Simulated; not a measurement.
# YNi at 2 levels of theory: results, times and hardware

The system is a crystal of composition YNi. A run at the r²SCAN level (2 atoms, 10×10×10 k mesh) took 17 s, on 2 threads of an Arm Neoverse V2. Every run below took under a minute.

Cell: 2 atoms, space group Pm-3m, edges of 3.388 Å, angles of 90°, 19.45 Å³ per atom. Single points with forces and stress, run with an electronic-structure code. Settings: a 10×10×10 k mesh. Each one ran with 2 threads of an Arm Neoverse V2.
- PBE (plane waves to 420 eV with PAW; no spin polarisation): 1.1 s; no gap, pressure 0.0 GPa
- r²SCAN (plane waves to 500 eV with PAW; spin-polarised; also populations and fields on a grid): 17 s; no gap, pressure −1.5 GPa

No ratio is drawn from the two times, since the runs differ in settings.

Starting cell: 2 atoms, space group Pm-3m, edges of 3.332 Å, angles of 90°, 18.50 Å³ per atom. Relaxation of cell and atoms, computed with an electronic-structure code. Settings: plane waves to 500 eV with PAW; a 12×12×12 k mesh; no spin polarisation. r²SCAN took 49 s on 1 thread of an Arm Neoverse V1. Result: relaxed volume 19.11 Å³/atom, no gap.

The r²SCAN (single point) run was launched with `dft run input.yaml --threads 2 --pin off --max-ram 2662MiB --backend cpu --events-out ev --progress --plain --runs-dir out`.

Each time is the wall time of a single run on a host shared with other jobs, which makes it rough. The times of the program are those of a development build of December 2026. With spin, its times can include a search for a lower state. Some runs may not have reached the lowest state. Results belong to these settings; their convergence is not shown here.
